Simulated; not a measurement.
# The cost of calculations on C2H2LiNaSi

C2H2LiNaSi has 7 atoms, and is taken here as neutral and with spin multiplicity 1. A run at the r²SCAN-D4/def2-SVP level (80 basis functions) finished in 1.5 s, on 2 threads of an Arm Neoverse V2. Every run below took under ten seconds.

Neighbour distances include: Na–Si 2.97 Å, Si–C 1.87 Å, Na–C 2.30 to 2.38 Å, Li–Si 2.46 Å. No bond of normal length joins C2LiNaSi, H and H, which come within 0.82 Å. Single points, computed with an electronic-structure code. Each one ran with 2 threads of an Arm Neoverse V2.
- r²SCAN-D4 (def2-SVP, 80 functions; no search from other starts): 1.5 s; energy −536.24649 hartree
- HF (STO-3G, 35 functions): 0.16 s; energy −528.56483 hartree

No ratio is drawn from the two times, since the runs differ in settings.

The r²SCAN-D4/def2-SVP run was launched with `dft run input.yaml --threads 2 --pin off --max-ram 4350MiB --events-out events.jsonl --progress --plain --runs-dir runs`.

Times are wall-clock times, each measured once on a host shared with other jobs, which makes it rough. The times of the program are those of a development build of December 2026. Unless noted, its times include a search for a lower state from other starts. Results belong to these settings; their convergence is not shown here.
